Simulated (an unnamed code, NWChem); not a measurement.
Timings for SnSiNH5O: PBE, CCSD(T) and more

SnSiNH5O (SMILES [NH2][Sn][O][SiH3]) has 9 atoms, and is taken here as neutral and with spin multiplicity 1. A run at the CCSD(T)/def2-TZVPP level (224 basis functions) needed 2.2 min in the unnamed code, on 4 threads of an Arm Neoverse V2.

Neighbour distances include: Sn–O 1.99 Å, Sn–N 2.01 Å, Si–O 1.62 Å, Si–H 1.49 to 1.50 Å. Single points, computed with the unnamed code. Settings: core potential. Hardware for each run: 4 threads of an Arm Neoverse V2.

Method      Basis                       Energy (hartree)  Correlation energy (hartree)  HOMO–LUMO gap (eV)  Dipole (D)  Wall time  Notes
LDA         def2-TZVPP (224 functions)  −634.41985        –                             3.65                –           1.1 s
BLYP-D4     def2-TZVPP (224 functions)  −636.86913        –                             3.60                –           2.0 s
B97M-V      def2-TZVPP (224 functions)  −636.82565        –                             4.01                –           8.0 s
r²SCAN-D4   def2-TZVPP (224 functions)  −636.92059        –                             4.05                2.46        4.2 s      also forces
HSE06-D4    def2-TZVPP (224 functions)  −636.65659        –                             4.89                –           2.9 s
PBE0-D4     def2-TZVPP (224 functions)  −636.67159        –                             5.66                –           2.7 s
r²SCANh-D4  def2-TZVPP (224 functions)  −636.89826        –                             4.80                –           4.6 s
B2PLYP      def2-TZVPP (224 functions)  −636.51612        –                             –                   –           5.5 s      11 frozen orbitals
MP2         def2-QZVPP (416 functions)  −635.83585        −1.14860                      –                   –           17 s       11 frozen orbitals
RPA@PBE     def2-TZVPP (224 functions)  −635.98750        −1.38383                      –                   –           6.0 s      11 frozen orbitals
CCSD(T)     def2-TZVPP (224 functions)  −635.60908        −0.94047                      –                   –           2.2 min    11 frozen orbitals

With matching settings and hardware, B2PLYP/def2-TZVPP took about 4.8 times as long as LDA/def2-TZVPP, RPA@PBE/def2-TZVPP about 5.2 times and CCSD(T)/def2-TZVPP about 110 times. No ratio to LDA/def2-TZVPP is drawn for r²SCAN-D4/def2-TZVPP or MP2/def2-QZVPP, since the runs differ in settings.

Neighbour distances include: Sn–O 1.99 Å, Sn–N 2.01 Å, Si–O 1.62 Å, Si–H 1.49 to 1.50 Å. Single points with forces, run with NWChem 7.3.0. Settings: 3-21G (72 functions). Each run used 1 thread of an Intel Xeon 6975P-C (Granite Rapids).

Method  Energy (hartree)  Correlation energy (hartree)  HOMO–LUMO gap (eV)  Dipole (D)  Notes
PBE     −6418.24074       –                             3.61                2.60
HF      −6415.26735       –                             –                   –
ωB97X   −6419.13686       –                             –                   2.46
MP2     −6415.59434       −0.32700                      –                   –           25 frozen orbitals

The CCSD(T)/def2-TZVPP run was launched with:
    dft run in.yaml --threads 4 --pin off --events-out ev --progress --plain --max-ram 10444MiB

Each time is the wall time of a single run on a host shared with other jobs, which makes it rough. The unnamed code was a development build of December 2026, and later builds may differ in speed. Unless noted, its times include a search for a lower state from other starts. The results hold for the settings shown, and need not be converged.
